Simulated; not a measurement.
# CH4NNaSi: results and run times by method

CH4NNaSi has 8 atoms, and is taken here as neutral and with spin multiplicity 1. A run at the CCSD(T)/def2-TZVPP level (192 basis functions) finished in 88 s, on 2 threads of an Arm Neoverse V2. Every run below took under five minutes.

Neighbour distances include: Na–Si 2.77 Å, Si–N 1.83 Å, C–N 1.31 Å, Si–H 1.53 Å. Single points, computed with an electronic-structure code. Settings: def2-TZVPP (192 functions). Hardware for each run: 2 threads of an Arm Neoverse V2.
- PBE-D4: 2.7 s; energy −546.66387 hartree
- r²SCAN-D4: 6.0 s; energy −546.92100 hartree
- B3LYP-D4: 3.7 s; energy −547.08436 hartree
- PBE0-D4: 3.4 s; energy −546.69928 hartree, HOMO–LUMO gap 2.09 eV
- ωB97M-V: 13 s; energy −546.94339 hartree
- CCSD(T) (8 frozen orbitals): 88 s; energy −546.13296 hartree, correlation energy −0.74860 hartree

With matching settings and hardware, r²SCAN-D4 took about 2.2 times as long as PBE-D4, ωB97M-V about 4.6 times and CCSD(T) about 32 times.

The CCSD(T) run was launched with `dft run in.yaml --threads 2 --pin off --events-out ev --progress --plain --max-ram 4352MiB`.

Times are wall-clock times, each measured once on a host shared with other jobs, which makes it rough. The program was a development build of December 2026, and later builds may differ in speed. Unless noted, its times include a search for a lower state from other starts. Results belong to these settings; their convergence is not shown here.
